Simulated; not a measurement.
# What PBE and MP2 cost for C3H9Al

C3H9Al has 13 atoms, and is taken here as neutral and with spin multiplicity 3, which need not be its ground state. A run at the MP2/def2-mTZVP level (106 basis functions) finished in 12 s, on 4 threads of an Intel Xeon Platinum 8259CL (Cascade Lake). Every run below took under a minute.

Neighbour distances: Al–C 1.97 Å, C–C 1.53 to 1.54 Å, Al–H 1.59 Å, C–H 1.10 to 1.11 Å. Single points, computed with an electronic-structure code. Each one ran with 4 threads of an Intel Xeon Platinum 8259CL (Cascade Lake).

| Method | Basis | Energy (hartree) | Correlation energy (hartree) | Wall time | Notes |
| --- | --- | --- | --- | --- | --- |
| PBE-D4 | def2-TZVP (184 functions) | −361.72790 | – | 2.7 s | unrestricted; no search from other starts; started from an earlier run |
| r²SCAN-D4 | def2-TZVP (184 functions) | −361.93004 | – | 4.7 s | unrestricted; no search from other starts; started from an earlier run |
| PBE0-D4 | def2-TZVP (184 functions) | −361.76699 | – | 4.8 s | unrestricted; no search from other starts |
| MP2 | def2-mTZVP (106 functions) | −361.04776 | −0.45165 | 12 s | 8 frozen orbitals; restricted open-shell; also forces |

No ratio to PBE-D4/def2-TZVP is drawn for r²SCAN-D4/def2-TZVP, PBE0-D4/def2-TZVP or MP2/def2-mTZVP, because of different settings or a start from an earlier run.

The MP2/def2-mTZVP run was launched with `dft run in.yaml --threads 4 --pin off --events-out ev --progress --plain --max-ram 3916MiB`.

Each time is the wall time of a single run on a host shared with other jobs, which makes it rough. The program was a development build of December 2026, and later builds may differ in speed. Unless noted, its times include a search for a lower state from other starts. Results belong to these settings; their convergence is not shown here.
